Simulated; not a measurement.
# Timings for AlNClF: PBE, CCSD(T) and more

AlNClF has 4 atoms, and is taken here as neutral and with spin multiplicity 1. A run at the CCSD(T)/def2-SVP level (64 basis functions) took 1.9 s, on 1 thread of an Intel Xeon 6975P-C (Granite Rapids).

Neighbour distances: Al–Cl 2.07 Å, Al–F 1.65 Å, Al–N 1.84 Å. Single points, computed with an electronic-structure code. Settings: def2-SVP (64 functions). Each one ran with 1 thread of an Intel Xeon 6975P-C (Granite Rapids).

| Method | Energy (hartree) | Correlation energy (hartree) | Wall time | Notes |
| --- | --- | --- | --- | --- |
| PBE | −856.35645 | – | 1.2 s |  |
| r²SCAN | −856.71425 | – | 2.1 s |  |
| HF | −854.96456 | – | 0.80 s |  |
| B3LYP | −856.87856 | – | 1.8 s |  |
| PBE0-D4 | −856.41916 | – | 1.9 s |  |
| ωB97M-V | −856.77988 | – | 6.3 s |  |
| MP2 | −855.44515 | −0.48059 | 1.4 s | 12 frozen orbitals |
| CCSD(T) | −855.49652 | −0.53196 | 1.9 s | 12 frozen orbitals |

No ratio to PBE is drawn for the higher levels, because of different settings or searches for a lower state. MP2 gives 90 % of the correlation energy of CCSD(T).

The CCSD(T) run was launched with `dft run job.yaml --threads 1 --pin off --max-ram 3480MiB --events-out events.jsonl --progress --plain --runs-dir runs`.

Each time is the wall time of a single run on a host shared with other jobs, which makes it rough. The times of the program are those of a development build of December 2026. Unless noted, its times include a search for a lower state from other starts. The results hold for the settings shown, and need not be converged.
